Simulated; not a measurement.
# Timings for PSO2: r²SCAN, MP2 and more

PSO2 (SMILES O=P(=O)[S]) has 4 atoms, and is taken here as neutral and with spin multiplicity 2. A run at the MP2/def2-TZVPP level (146 basis functions) needed 9.0 s, on 1 thread of an Intel Xeon 6975P-C (Granite Rapids). Every run below took under ten seconds.

Neighbour distances: P–S 2.02 Å, P–O 1.48 Å. Single points, run with an electronic-structure code. Settings: unrestricted. Hardware for each run: 1 thread of an Intel Xeon 6975P-C (Granite Rapids).

| Method | Basis | Energy (hartree) | Correlation energy (hartree) | Dipole (D) | Wall time | Notes |
| --- | --- | --- | --- | --- | --- | --- |
| PBE0 | def2-TZVPD (169 functions) | −889.67924 | – | 2.76 | 7.5 s | also forces |
| MP2 | def2-TZVPP (146 functions) | −888.86803 | −0.76013 | – | 9.0 s | 12 frozen orbitals |
| CCSD(T) | def2-SVP (64 functions) | −888.25009 | −0.62863 | – | 3.9 s | 12 frozen orbitals |

No ratio to PBE0/def2-TZVPD is drawn for MP2/def2-TZVPP or CCSD(T)/def2-SVP, since the runs differ in settings.

Another geometry was used too. Neighbour distances: P–S 2.05 Å, P–O 1.46 Å. Single point, run with an electronic-structure code. Settings: def2-SVP (64 functions); unrestricted; no search from other starts. r²SCAN-D4 took 1.4 s on 1 thread of an Intel Xeon 6975P-C (Granite Rapids). Result: energy −889.51267 hartree.

The MP2/def2-TZVPP run was launched with `dft run input.yaml --threads 1 --pin off --max-ram 2610MiB --events-out events.jsonl --progress --plain --runs-dir runs`.

Each time is the wall time of a single run on a host shared with other jobs, which makes it rough. The times of the program are those of a development build of December 2026. Unless noted, its times include a search for a lower state from other starts. Results belong to these settings; their convergence is not shown here.
